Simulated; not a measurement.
Si2PH5O3: results and run times by method

Si2PH5O3 has 11 atoms, and is taken here as neutral and with spin multiplicity 1. A run at the CCSD(T)/def2-TZVPP level (289 basis functions) finished in 5.9 min, on 4 threads of an Arm Neoverse V1. Every run below took under ten minutes.

Neighbour distances include: Si–P 2.29 Å, P–O 1.64 to 1.67 Å, Si–O 1.64 to 1.68 Å, Si–H 1.49 Å. Single points, computed with an electronic-structure code. Hardware for each run: 4 threads of an Arm Neoverse V1.

Method      Basis                       Energy (hartree)  Correlation energy (hartree)  HOMO–LUMO gap (eV)  Dipole (D)  Wall time  Notes
BLYP-D4     def2-TZVPP (289 functions)  −1149.24483       –                             3.52                –           3.0 s
revPBE-D4   def2-TZVPP (289 functions)  −1149.02013       –                             3.52                –           2.8 s
B97M-V      def2-TZVPP (289 functions)  −1148.94744       –                             3.93                –           15 s
r²SCAN-D4   def2-TZVPP (289 functions)  −1149.06536       –                             3.81                2.49        7.5 s      also forces
HSE06-D4    def2-TZVPP (289 functions)  −1148.61619       –                             4.67                –           5.5 s
PBE0-D4     def2-TZVPP (289 functions)  −1148.64659       –                             5.44                –           5.0 s
r²SCAN0-D4  def2-TZVPP (289 functions)  −1149.01581       –                             5.64                –           8.5 s
B2PLYP      def2-TZVPP (289 functions)  −1148.74864       –                             –                   –           9.0 s      18 frozen orbitals
MP2         def2-QZVPP (531 functions)  −1147.55878       −1.17547                      –                   –           36 s       18 frozen orbitals
RPA@PBE     def2-TZVPP (289 functions)  −1148.01807       −1.76669                      –                   –           8.5 s      18 frozen orbitals
CCSD(T)     def2-TZVPP (289 functions)  −1147.52053       −1.17661                      –                   –           5.9 min    18 frozen orbitals

At the same numerical settings on the same kind of machine, B2PLYP/def2-TZVPP took about 3.0 times as long as BLYP-D4/def2-TZVPP, RPA@PBE/def2-TZVPP about 2.8 times and CCSD(T)/def2-TZVPP about 120 times. No ratio to BLYP-D4/def2-TZVPP is drawn for r²SCAN-D4/def2-TZVPP or MP2/def2-QZVPP, since the runs differ in settings.

The CCSD(T)/def2-TZVPP run was launched with:
    dft run in.yaml --threads 4 --pin off --events-out ev --progress --plain --max-ram 10444MiB

Times are wall-clock times, each measured once on a shared host, where other jobs can slow it. The program was a development build of December 2026, and later builds may differ in speed. Unless noted, its times include a search for a lower state from other starts. Results belong to these settings; their convergence is not shown here.
